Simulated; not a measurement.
# C3H2N2O2S at 3 levels of theory: results, times and hardware

C3H2N2O2S (SMILES O=C(O)c1ncsn1) has 10 atoms, and is taken here as neutral and with spin multiplicity 1. A run at the CCSD(T)/def2-SVP level (126 basis functions) finished in 30 s, on 2 threads of an Intel Xeon at 2.7 GHz.

Neighbour distances include: N–S 1.64 Å, C–S 1.72 Å, C–O 1.20 to 1.33 Å, C–N 1.30 to 1.36 Å. Single points, run with an electronic-structure code. Each run used 2 threads of an Intel Xeon at 2.7 GHz.

| Method | Basis | Energy (hartree) | Correlation energy (hartree) | Wall time | Notes |
| --- | --- | --- | --- | --- | --- |
| MP2 | def2-TZVPP (287 functions) | −772.56763 | −1.48988 | 14 s | 12 frozen orbitals |
| CCSD(T) | def2-SVP (126 functions) | −771.75473 | −1.26585 | 30 s | 12 frozen orbitals |

No ratio is drawn from the two times, since the runs differ in settings.

Another geometry was used too. Neighbour distances include: N–S 1.61 Å, C–S 1.74 Å, C–O 1.20 to 1.33 Å, C–N 1.28 to 1.35 Å. Single point, run with an electronic-structure code. Settings: def2-SVP (126 functions); no search from other starts. r²SCAN-D4 took 3.3 s on 2 threads of an Intel Xeon at 2.7 GHz. Result: energy −773.04016 hartree.

The CCSD(T)/def2-SVP run was launched with `dft run input.yaml --threads 2 --pin off --max-ram 4350MiB --events-out events.jsonl --progress --plain --runs-dir runs`.

Times are wall-clock times, each measured once on a host shared with other jobs, which makes it rough. The times of the program are those of a development build of December 2026. Unless noted, its times include a search for a lower state from other starts. The results hold for the settings shown, and need not be converged.
